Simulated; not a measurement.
# The cost of calculations on GeP2H2

GeP2H2 (SMILES [PH]=[Ge][PH-]) has 5 atoms, and is taken here with a charge of −1 and with spin multiplicity 2. A run at the r²SCAN-D4/def2-SVPD level (102 basis functions) took 2.3 s, on 2 threads of an Intel Xeon 6975P-C (Granite Rapids). Every run below took under ten seconds.

Neighbour distances: Ge–P 2.28 to 2.30 Å, P–H 1.37 to 1.38 Å. Single points, computed with an electronic-structure code. Settings: unrestricted. Each run used 2 threads of an Intel Xeon 6975P-C (Granite Rapids).
- r²SCAN-D4 (def2-SVPD, 102 functions; no search from other starts): 2.3 s; energy −2760.41494 hartree
- HF (STO-3G, 38 functions): 0.34 s; energy −2726.54672 hartree

No ratio is drawn from the two times, since the runs differ in settings. ⟨S²⟩ of the unrestricted determinant reaches 1.38, against 0.75 for a pure spin state.

The r²SCAN-D4/def2-SVPD run was launched with `dft run input.yaml --threads 2 --pin off --max-ram 4350MiB --events-out events.jsonl --progress --plain --runs-dir runs`.

Times are wall-clock times, each measured once on a shared host, where other jobs can slow it. The times of the program are those of a development build of December 2026. Unless noted, its times include a search for a lower state from other starts. The results hold for the settings shown, and need not be converged.
